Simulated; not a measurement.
# How long does r²SCAN take for CH4AlIn?

CH4AlIn has 7 atoms, and is taken here as neutral and with spin multiplicity 1. A run at the r²SCAN-D4/def2-SVP level (78 basis functions) needed 2.3 s, on 1 thread of an Arm Neoverse V2. Every run below took under ten seconds.

Neighbour distances: In–Al 3.04 Å, In–C 2.36 Å, Al–H 1.66 Å, C–H 1.09 to 1.10 Å. Single points, run with an electronic-structure code. Each one ran with 1 thread of an Arm Neoverse V2.

| Method | Basis | Energy (hartree) | Wall time | Notes |
| --- | --- | --- | --- | --- |
| r²SCAN-D4 | def2-SVP (78 functions) | −472.91763 | 2.3 s | no search from other starts; core potential |
| HF | STO-3G (45 functions) | −5961.47880 | 0.54 s |  |

No cost ratio is given, since the runs differ in settings.

The r²SCAN-D4/def2-SVP run was launched with `dft run input.yaml --threads 1 --pin off --max-ram 2610MiB --events-out events.jsonl --progress --plain --runs-dir runs`.

Times are wall-clock times, each measured once on a host shared with other jobs, which makes it rough. The times of the program are those of a development build of December 2026. Unless noted, its times include a search for a lower state from other starts. The results hold for the settings shown, and need not be converged.
